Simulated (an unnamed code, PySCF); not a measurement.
# GaBNH4F: results and run times by method

GaBNH4F (SMILES B[NH][GaH][F]) has 8 atoms, and is taken here as neutral and with spin multiplicity 1. A run at the CCSD(T)/def2-TZVPP level (197 basis functions) took 2.3 min in the unnamed code, on 2 threads of an Arm Neoverse V1.

Neighbour distances include: Ga–F 1.76 Å, Ga–N 1.84 Å, B–N 1.40 Å, Ga–H 1.54 Å. Single points, computed with the unnamed code. Hardware for each run: 2 threads of an Arm Neoverse V1.

| Method | Basis | Energy (hartree) | Correlation energy (hartree) | HOMO–LUMO gap (eV) | Dipole (D) | Wall time | Notes |
| --- | --- | --- | --- | --- | --- | --- | --- |
| LDA | def2-TZVPP (197 functions) | −2102.44628 | – | 5.15 | – | 1.4 s |  |
| revPBE-D4 | def2-TZVPP (197 functions) | −2106.67932 | – | 5.48 | – | 2.4 s |  |
| B97M-V | def2-TZVPP (197 functions) | −2106.46505 | – | 5.91 | – | 11 s |  |
| r²SCAN-D4 | def2-TZVPP (197 functions) | −2106.76953 | – | 6.03 | 0.60 | 6.0 s | also forces |
| HSE06-D4 | def2-TZVPP (197 functions) | −2106.41024 | – | 6.88 | – | 4.3 s |  |
| PBE0-D4 | def2-TZVPP (197 functions) | −2106.41994 | – | 7.65 | – | 3.6 s |  |
| r²SCANh-D4 | def2-TZVPP (197 functions) | −2106.74970 | – | 6.84 | – | 7.0 s |  |
| PBE-QIDH | def2-TZVPP (197 functions) | −2106.05999 | – | – | – | 7.0 s | 12 frozen orbitals |
| MP2 | def2-QZVPP (380 functions) | −2105.45773 | −1.08399 | – | – | 28 s | 12 frozen orbitals |
| RPA@PBE | def2-TZVPP (197 functions) | −2105.50861 | −1.25070 | – | – | 7.0 s | 12 frozen orbitals |
| CCSD(T) | def2-TZVPP (197 functions) | −2105.15991 | −0.83585 | – | – | 2.3 min | 12 frozen orbitals |

With matching settings and hardware, PBE-QIDH/def2-TZVPP took about 4.8 times as long as LDA/def2-TZVPP, RPA@PBE/def2-TZVPP about 4.8 times and CCSD(T)/def2-TZVPP about 94 times. No ratio to LDA/def2-TZVPP is drawn for r²SCAN-D4/def2-TZVPP or MP2/def2-QZVPP, since the runs differ in settings.

Another geometry was used too. Neighbour distances include: Ga–F 1.74 Å, Ga–N 1.86 Å, B–N 1.40 Å, Ga–H 1.53 Å. Single points with forces, run with PySCF 2.14.0. Each run used 1 thread of an Intel Xeon at 2.7 GHz.

| Method | Basis | Energy (hartree) | HOMO–LUMO gap (eV) | Dipole (D) | Notes |
| --- | --- | --- | --- | --- | --- |
| BLYP | 6-311G** (122 functions) | −2106.83141 | 5.35 | 0.34 |  |
| TPSS | 6-311G** (122 functions) | −2106.81774 | 5.76 | 0.39 |  |
| B3LYP | 6-31G* (88 functions) | −2106.55988 | 7.14 | 0.37 | Cartesian functions |

The CCSD(T)/def2-TZVPP run was launched with `dft run in.yaml --threads 2 --pin off --events-out ev --progress --plain --max-ram 4352MiB`.

Times are wall-clock times, each measured once on a shared host, where other jobs can slow it. The times of the unnamed code are those of a development build of December 2026. Unless noted, its times include a search for a lower state from other starts. Results belong to these settings; their convergence is not shown here.
